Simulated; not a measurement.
CH4Cl2FNOW: results and run times by method

CH4Cl2FNOW (SMILES C[N]=[W]([OH])([F])([Cl])[Cl]) has 11 atoms, and is taken here as neutral and with spin multiplicity 1. A run at the CCSD(T)/def2-TZVPP level (320 basis functions) finished in 21 s, on one NVIDIA H100 GPU and 2 threads of an AMD EPYC 7R13 (Zen 3).

Neighbour distances include: W–Cl 2.29 to 2.37 Å, W–F 1.86 Å, W–O 1.86 Å, W–N 1.74 Å. Single points, computed with an electronic-structure code. Settings: core potential. Each run used one NVIDIA H100 GPU and 2 threads of an AMD EPYC 7R13 (Zen 3).

Method      Basis                       Energy (hartree)  Correlation energy (hartree)  HOMO–LUMO gap (eV)  Dipole (D)  Wall time  Notes
BLYP-D4     def2-TZVPP (320 functions)  −1258.16871       –                             3.60                –           12 s
revPBE-D4   def2-TZVPP (320 functions)  −1258.05898       –                             3.68                –           10 s
B97M-V      def2-TZVPP (320 functions)  −1257.90186       –                             4.14                –           17 s
r²SCAN-D4   def2-TZVPP (320 functions)  −1258.06468       –                             4.03                6.49        13 s       also forces
HSE06-D4    def2-TZVPP (320 functions)  −1257.57920       –                             4.93                –           13 s
PBE0-D4     def2-TZVPP (320 functions)  −1257.60752       –                             5.70                –           13 s
r²SCANh-D4  def2-TZVPP (320 functions)  −1258.01315       –                             4.79                –           14 s
B2PLYP      def2-TZVPP (320 functions)  −1257.65341       –                             –                   –           15 s       14 frozen orbitals
MP2         def2-QZVPP (569 functions)  −1256.64207       −1.95394                      –                   –           8.0 s      14 frozen orbitals
RPA@PBE     def2-TZVPP (320 functions)  −1257.18500       −2.65118                      –                   –           11 s       14 frozen orbitals
CCSD(T)     def2-TZVPP (320 functions)  −1256.50053       −1.85137                      –                   –           21 s       14 frozen orbitals

No ratio to BLYP-D4/def2-TZVPP is drawn for the higher levels, because of different settings or a GPU on a shared host.

The CCSD(T)/def2-TZVPP run was launched with:
    dft run in.yaml --threads 2 --pin off --events-out ev --progress --plain --max-ram 32768MiB --backend cuda --devices 0, --max-vram 18GiB

Times are wall-clock times, each measured once on a host shared with other jobs, which makes it rough. Other jobs may have used the GPU too. The program was a development build of December 2026, and later builds may differ in speed. Unless noted, its times include a search for a lower state from other starts. The results hold for the settings shown, and need not be converged.
